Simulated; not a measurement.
# ZnBSiH5: results and run times by method

ZnBSiH5 (SMILES [BH2][Zn][SiH3]) has 8 atoms, and is taken here as neutral and with spin multiplicity 1. A run at the CCSD(T)/def2-TZVPP level (207 basis functions) finished in 73 s, on 2 threads of an Arm Neoverse V1. Every run below took under five minutes.

Neighbour distances: Zn–Si 2.40 Å, Zn–B 2.09 Å, Si–H 1.49 Å, B–H 1.20 Å. Single points, computed with an electronic-structure code. Each run used 2 threads of an Arm Neoverse V1.

| Method | Basis | Energy (hartree) | Correlation energy (hartree) | HOMO–LUMO gap (eV) | Dipole (D) | Wall time | Notes |
| --- | --- | --- | --- | --- | --- | --- | --- |
| BLYP-D4 | def2-TZVPP (207 functions) | −2096.76909 | – | 2.10 | – | 2.8 s |  |
| revPBE-D4 | def2-TZVPP (207 functions) | −2096.52459 | – | 2.17 | – | 2.4 s |  |
| B97M-V | def2-TZVPP (207 functions) | −2096.27816 | – | 2.58 | – | 11 s |  |
| r²SCAN-D4 | def2-TZVPP (207 functions) | −2096.63370 | – | 2.64 | 1.07 | 6.0 s | also forces |
| HF | pcseg-2 (190 functions) | −2094.29425 | – | – | – | 9.0 s |  |
| HSE06-D4 | def2-TZVPP (207 functions) | −2096.27534 | – | 3.29 | – | 4.2 s |  |
| LC-ωPBE | def2-TZVPP (207 functions) | −2096.35487 | – | 8.83 | – | 3.2 s |  |
| PBE0-D4 | def2-TZVPP (207 functions) | −2096.28664 | – | 4.06 | – | 3.4 s |  |
| B2PLYP | def2-TZVPP (207 functions) | −2096.26208 | – | – | – | 6.0 s | 15 frozen orbitals |
| MP2 | def2-QZVPP (377 functions) | −2095.13168 | −0.79139 | – | – | 22 s | 15 frozen orbitals |
| RPA@PBE | def2-TZVPP (207 functions) | −2095.34582 | −1.11884 | – | – | 5.5 s | 15 frozen orbitals |
| CCSD(T) | def2-TZVPP (207 functions) | −2095.04849 | −0.75938 | – | – | 73 s | 15 frozen orbitals |

On like hardware and at like settings, B2PLYP/def2-TZVPP took about 2.2 times as long as BLYP-D4/def2-TZVPP, RPA@PBE/def2-TZVPP about 2.0 times and CCSD(T)/def2-TZVPP about 26 times. No ratio to BLYP-D4/def2-TZVPP is drawn for r²SCAN-D4/def2-TZVPP or MP2/def2-QZVPP, since the runs differ in settings.

The CCSD(T)/def2-TZVPP run was launched with `dft run in.yaml --threads 2 --pin off --events-out ev --progress --plain --max-ram 4352MiB`.

Times are wall-clock times, each measured once on a shared host, where other jobs can slow it. The program was a development build of December 2026, and later builds may differ in speed. Unless noted, its times include a search for a lower state from other starts. Results belong to these settings; their convergence is not shown here.
